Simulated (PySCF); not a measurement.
# Timings for C9H18: KT2 and CAM-B3LYP

C9H18 (SMILES CC(C)(C)C1CCCC1) has 27 atoms, and is taken here as neutral and with spin multiplicity 1. An NMR calculation at the CAM-B3LYP/pcSseg-1 level (243 basis functions) took 68 s in PySCF, on 1 thread of an Arm Neoverse V2. Every run below took under five minutes.

Neighbour distances: C–C 1.53 to 1.55 Å, C–H 1.09 to 1.10 Å. NMR calculations, computed with PySCF 2.14.0 (with in-house routines). Settings: pcSseg-1 (243 functions); density fitting. Each run used 1 thread of an Arm Neoverse V2.

| Method | Mean C shielding (ppm) | Mean H shielding (ppm) | HOMO–LUMO gap (eV) | Wall time | Notes |
| --- | --- | --- | --- | --- | --- |
| KT2 | 152.2 | 30.19 | 7.28 | 39 s | continuum solvent, dimethylsulfoxide |
| CAM-B3LYP | 152.2 | 30.44 | 11.75 | 68 s | continuum solvent, chloroform |

No ratio is drawn from the two times, since the runs differ in settings.

Each time is the wall time of a single run on a shared host, where other jobs can slow it. The results hold for the settings shown, and need not be converged.
